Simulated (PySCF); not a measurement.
# Timings for C6H11F3: PBE and CAM-B3LYP

C6H11F3 (SMILES CCCCCC(F)(F)F) has 20 atoms, and is taken here as neutral and with spin multiplicity 1. An NMR calculation at the CAM-B3LYP/pcSseg-1 level (208 basis functions) finished in 39 s in PySCF, on 1 thread of an Arm Neoverse V2. Every run below took under a minute.

Neighbour distances: C–F 1.34 Å, C–C 1.51 to 1.53 Å, C–H 1.09 Å. NMR calculations, computed with PySCF 2.14.0 (with in-house routines). Settings: pcSseg-1 (208 functions); density fitting; continuum solvent, dimethylsulfoxide. Hardware for each run: 1 thread of an Arm Neoverse V2.

| Method | Mean C shielding (ppm) | Mean H shielding (ppm) | HOMO–LUMO gap (eV) | Wall time |
| --- | --- | --- | --- | --- |
| PBE | 137.3 | 30.06 | 8.31 | 23 s |
| CAM-B3LYP | 141.0 | 30.23 | 12.84 | 39 s |

With matching settings and hardware, CAM-B3LYP took about 1.7 times as long as PBE.

Times are wall-clock times, each measured once on a host shared with other jobs, which makes it rough. Results belong to these settings; their convergence is not shown here.
